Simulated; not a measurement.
# Timings for CoS: PBE and r²SCAN

The system is a crystal of composition CoS. A run at the r²SCAN level (4 atoms, 6×6×4 k mesh) finished in 55 s, on 1 thread of an Intel Xeon Platinum 8259CL (Cascade Lake). Every run below took under five minutes.

Starting cell: 4 atoms, space group P6_3mc, edges of 3.385, 3.385 and 6.108 Å, angles of 90°, 90° and 120°, 15.15 Å³ per atom. Relaxation of cell and atoms, computed with an electronic-structure code. Settings: plane waves to 420 eV with PAW; an 18×18×8 k mesh; no spin polarisation. PBE took 2.9 min on 1 thread of an Arm Neoverse V1. Result: relaxed volume 15.24 Å³/atom, no gap.

Another cell: 4 atoms, space group P6_3mc, edges of 3.609, 3.609 and 5.896 Å, angles of 90°, 90° and 120°, 16.63 Å³ per atom. Single point with forces, stress and populations, run with an electronic-structure code. Settings: plane waves to 500 eV with PAW; a 6×6×4 k mesh; spin-polarised. r²SCAN took 55 s on 1 thread of an Intel Xeon Platinum 8259CL (Cascade Lake). Result: no gap, pressure 2.2 GPa, net moment 4.29 μB.

The r²SCAN run was launched with `dft run input.yaml --threads 1 --pin off --max-ram 2560MiB --backend cpu --events-out ev --progress --plain --runs-dir out`.

Each time is the wall time of a single run on a shared host, where other jobs can slow it. The times of the program are those of a development build of December 2026. Some runs may not have reached the lowest state. Results belong to these settings; their convergence is not shown here.
